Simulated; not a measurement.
# Timings for BH3SeO: PBE, CCSD(T) and more

BH3SeO (SMILES B[Se]O) has 6 atoms, and is taken here as neutral and with spin multiplicity 1. A run at the CCSD(T)/def2-TZVPP level (152 basis functions) needed 31 s, on 2 threads of an Arm Neoverse V1.

Neighbour distances: Se–O 1.80 Å, B–Se 1.88 Å, O–H 0.96 Å, B–H 1.19 Å. Single points, computed with an electronic-structure code. Settings: def2-TZVPP (152 functions). Each run used 2 threads of an Arm Neoverse V1.

| Method | Energy (hartree) | Correlation energy (hartree) | HOMO–LUMO gap (eV) | Wall time | Notes |
| --- | --- | --- | --- | --- | --- |
| PBE-D4 | −2502.97940 | – | – | 1.4 s |  |
| r²SCAN-D4 | −2503.39218 | – | – | 3.2 s |  |
| B3LYP-D4 | −2503.50859 | – | – | 1.9 s |  |
| PBE0-D4 | −2503.05829 | – | 6.27 | 1.9 s |  |
| ωB97M-V | −2503.28201 | – | – | 7.0 s |  |
| CCSD(T) | −2501.82598 | −0.66431 | – | 31 s | 11 frozen orbitals |

With matching settings and hardware, r²SCAN-D4 took about 2.2 times as long as PBE-D4, ωB97M-V about 4.8 times and CCSD(T) about 21 times.

The CCSD(T) run was launched with `dft run in.yaml --threads 2 --pin off --events-out ev --progress --plain --max-ram 4352MiB`.

Each time is the wall time of a single run on a host shared with other jobs, which makes it rough. The program was a development build of December 2026, and later builds may differ in speed. Unless noted, its times include a search for a lower state from other starts. Results belong to these settings; their convergence is not shown here.
